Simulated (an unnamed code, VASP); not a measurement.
# The cost of calculations on ZnCAs2

The system is a crystal of composition ZnCAs2. A run at the HSE06 level (4 atoms, 6×6×2 k mesh) needed 42 min in VASP, with 1 MPI rank on an AMD EPYC (Zen 5).

Cell: 4 atoms, space group P3m1, edges of 3.592, 3.592 and 6.181 Å, angles of 90°, 90° and 120°, 17.27 Å³ per atom. Single points with forces and stress, run with VASP 6.6.1. Settings: plane waves to 520 eV with PAW (As, C, Zn); no spin polarisation.

| Method | k mesh | Gap (eV) | Pressure (GPa) | Largest force (eV/Å) | Wall time | Hardware |
| --- | --- | --- | --- | --- | --- | --- |
| PBE | 12×12×4 | none | 3.1 | 0.221 | 50 s | 1 MPI rank, Intel Xeon Platinum 8488C (Sapphire Rapids) |
| r²SCAN | 12×12×4 | none | 0.2 | 0.023 | 3.2 min | 1 MPI rank, Intel Xeon Platinum 8488C (Sapphire Rapids) |
| HSE06 | 6×6×2 | none | −0.3 | 0.352 | 42 min | 1 MPI rank, AMD EPYC (Zen 5) |
| PBE0 | 6×6×2 | none | −0.8 | 0.183 | 74 min | 1 MPI rank, Intel Xeon Platinum 8259CL (Cascade Lake) |

At the same numerical settings on the same kind of machine, r²SCAN took about 3.9 times as long as PBE. No ratio to PBE is drawn for HSE06 or PBE0, since the runs differ in hardware and settings. The times of r²SCAN, HSE06 and PBE0 include a first step with PBE, which took 40 s, 22 s and 20 s.

Starting cell: 4 atoms, space group P3m1, edges of 3.553, 3.553 and 6.183 Å, angles of 90°, 90° and 120°, 16.90 Å³ per atom. Relaxation of cell and atoms, run with the unnamed code. Settings: plane waves to 500 eV with PAW; a 12×12×4 k mesh; no spin polarisation. r²SCAN+rVV10 result: relaxed volume 17.06 Å³/atom, no gap.

Each step of the HSE06 run was launched with `mpirun -np 1 vasp_std > vasp.out`.

Each time is the wall time of a single run on a shared host, where other jobs can slow it. The 6×6×2 mesh is coarse, and a denser one would cost more. The results hold for the settings shown, and need not be converged.
